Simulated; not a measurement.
What PBE and CCSD(T) cost for C3H7BSi

C3H7BSi (SMILES B[SiH]1CC1=C) has 12 atoms, and is taken here as neutral and with spin multiplicity 1. A run at the CCSD(T)/def2-TZVPP level (264 basis functions) took 1.7 min, on 4 threads of an Arm Neoverse V2.

Neighbour distances include: Si–C 1.86 to 1.91 Å, B–Si 1.96 Å, C–C 1.32 to 1.47 Å, Si–H 1.48 Å. Single points, run with an electronic-structure code. Each run used 4 threads of an Arm Neoverse V2.

Method     Basis                       Energy (hartree)  Correlation energy (hartree)  HOMO–LUMO gap (eV)  Dipole (D)  Wall time  Notes
PBE-D4     def2-TZVPP (264 functions)  −432.47739        –                             2.85                0.83        2.4 s      also forces
r²SCAN-D4  def2-TZVPP (264 functions)  −432.70830        –                             3.25                0.69        4.1 s      also forces
B3LYP-D4   def2-TZVPP (264 functions)  −432.87225        –                             4.30                0.45        3.9 s      also forces
PBE0-D4    def2-TZVPP (264 functions)  −432.52484        –                             4.67                –           2.4 s
ωB97X-V    def2-TZVPP (264 functions)  −432.73522        –                             8.91                –           6.5 s
B2PLYP     def2-TZVPP (264 functions)  −432.56211        –                             –                   –           4.7 s      9 frozen orbitals
MP2        def2-QZVPP (508 functions)  −432.01204        −0.75388                      –                   –           19 s       9 frozen orbitals
CCSD(T)    def2-TZVPP (264 functions)  −432.03868        −0.79557                      –                   –           1.7 min    9 frozen orbitals

At the same numerical settings on the same kind of machine, r²SCAN-D4/def2-TZVPP took about 1.7 times as long as PBE-D4/def2-TZVPP, and B3LYP-D4/def2-TZVPP about 1.6 times. No ratio to PBE-D4/def2-TZVPP is drawn for the other higher levels, since the runs differ in settings.

The CCSD(T)/def2-TZVPP run was launched with:
    dft run in.yaml --threads 4 --pin off --events-out ev --progress --plain --max-ram 10444MiB

Times are wall-clock times, each measured once on a host shared with other jobs, which makes it rough. The program was a development build of December 2026, and later builds may differ in speed. Unless noted, its times include a search for a lower state from other starts. Results belong to these settings; their convergence is not shown here.
